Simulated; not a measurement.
# The cost of calculations on AlBSiH3OF

AlBSiH3OF has 8 atoms, and is taken here as neutral and with spin multiplicity 1. A run at the r²SCAN-D4/def2-SVP level (93 basis functions) took 3.3 s, on 1 thread of an Arm Neoverse V1. Every run below took under ten seconds.

Neighbour distances include: Al–Si 2.63 Å, Al–F 1.65 Å, Si–O 1.67 Å, Al–O 1.72 Å. Single points, run with an electronic-structure code. Hardware for each run: 1 thread of an Arm Neoverse V1.
- r²SCAN-D4 (def2-SVP, 93 functions; no search from other starts): 3.3 s; energy −733.25504 hartree, HOMO–LUMO gap 2.44 eV
- HF (STO-3G, 36 functions): 0.22 s; energy −722.64812 hartree

No ratio is drawn from the two times, since the runs differ in settings.

The r²SCAN-D4/def2-SVP run was launched with `dft run input.yaml --threads 1 --pin off --max-ram 2610MiB --events-out events.jsonl --progress --plain --runs-dir runs`.

Times are wall-clock times, each measured once on a shared host, where other jobs can slow it. The times of the program are those of a development build of December 2026. Unless noted, its times include a search for a lower state from other starts. Results belong to these settings; their convergence is not shown here.
